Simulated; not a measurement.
# C6H10BF: results and run times by method

C6H10BF (SMILES C=C1CBCC(F)C1) has 18 atoms, and is taken here as neutral and with spin multiplicity 1. A run at the r²SCAN-D4/def2-SVP level (162 basis functions) finished in 2.0 s, on 4 threads of an Arm Neoverse V2.

Neighbour distances include: C–F 1.39 Å, C–C 1.32 to 1.53 Å, B–C 1.57 Å, C–H 1.08 to 1.10 Å. Single points, computed with an electronic-structure code. Hardware for each run: 4 threads of an Arm Neoverse V2.

| Method | Basis | Energy (hartree) | Wall time | Notes |
| --- | --- | --- | --- | --- |
| r²SCAN-D4 | def2-SVP (162 functions) | −358.85795 | 2.0 s | no search from other starts |
| HF | STO-3G (50 functions) | −352.66440 | 0.20 s |  |

No cost ratio is given, since the runs differ in settings.

The r²SCAN-D4/def2-SVP run was launched with `dft run input.yaml --threads 4 --pin off --max-ram 7830MiB --events-out events.jsonl --progress --plain --runs-dir runs`.

Times are wall-clock times, each measured once on a shared host, where other jobs can slow it. The program was a development build of December 2026, and later builds may differ in speed. Unless noted, its times include a search for a lower state from other starts. Results belong to these settings; their convergence is not shown here.
